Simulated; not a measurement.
# C4H8Na at 2 levels of theory: results, times and hardware

C4H8Na has 13 atoms, and is taken here with a charge of +1 and with spin multiplicity 3, which need not be its ground state. A run at the PBE0/def2-TZVPD level (255 basis functions) needed 35 s, on 2 threads of an Intel Xeon at 2.5 GHz (Skylake/Cascade Lake).

Neighbour distances: Na–C 2.54 to 2.95 Å, C–C 1.36 to 1.50 Å, C–H 1.10 Å. Single point, run with an electronic-structure code. Settings: def2-TZVPD (255 functions); unrestricted. PBE0 took 35 s on 2 threads of an Intel Xeon at 2.5 GHz (Skylake/Cascade Lake). Result: energy −318.94010 hartree.

Another geometry was used too. Neighbour distances: Na–C 2.48 to 2.91 Å, C–C 1.34 to 1.49 Å, C–H 1.08 to 1.09 Å. Single point, run with an electronic-structure code. Settings: def2-SVP (111 functions); unrestricted; no search from other starts. r²SCAN-D4 took 9.0 s on 2 threads of an Intel Xeon at 2.5 GHz (Skylake/Cascade Lake). Result: energy −318.87869 hartree.

The PBE0/def2-TZVPD run was launched with `dft run input.yaml --threads 2 --pin off --max-ram 4350MiB --events-out events.jsonl --progress --plain --runs-dir runs`.

Each time is the wall time of a single run on a shared host, where other jobs can slow it. The times of the program are those of a development build of December 2026. Unless noted, its times include a search for a lower state from other starts. The results hold for the settings shown, and need not be converged.
